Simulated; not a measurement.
# C2H8BMgS at 2 levels of theory: results, times and hardware

C2H8BMgS has 13 atoms, and is taken here with a charge of +1 and with spin multiplicity 1. A run at the r²SCAN-D4/def2-SVP level (118 basis functions) took 2.1 s, on 2 threads of an Arm Neoverse V2. Every run below took under ten seconds.

Neighbour distances include: Mg–S 2.56 Å, B–S 1.76 Å, Mg–C 2.53 to 2.61 Å, C–C 1.33 Å. Single points, computed with an electronic-structure code. Each one ran with 2 threads of an Arm Neoverse V2.
- r²SCAN-D4 (def2-SVP, 118 functions; no search from other starts): 2.1 s; energy −703.47505 hartree
- HF (STO-3G, 41 functions): 0.14 s; energy −693.98735 hartree

No cost ratio is given, since the runs differ in settings.

The r²SCAN-D4/def2-SVP run was launched with `dft run input.yaml --threads 2 --pin off --max-ram 4350MiB --events-out events.jsonl --progress --plain --runs-dir runs`.

Times are wall-clock times, each measured once on a host shared with other jobs, which makes it rough. The program was a development build of December 2026, and later builds may differ in speed. Unless noted, its times include a search for a lower state from other starts. The results hold for the settings shown, and need not be converged.
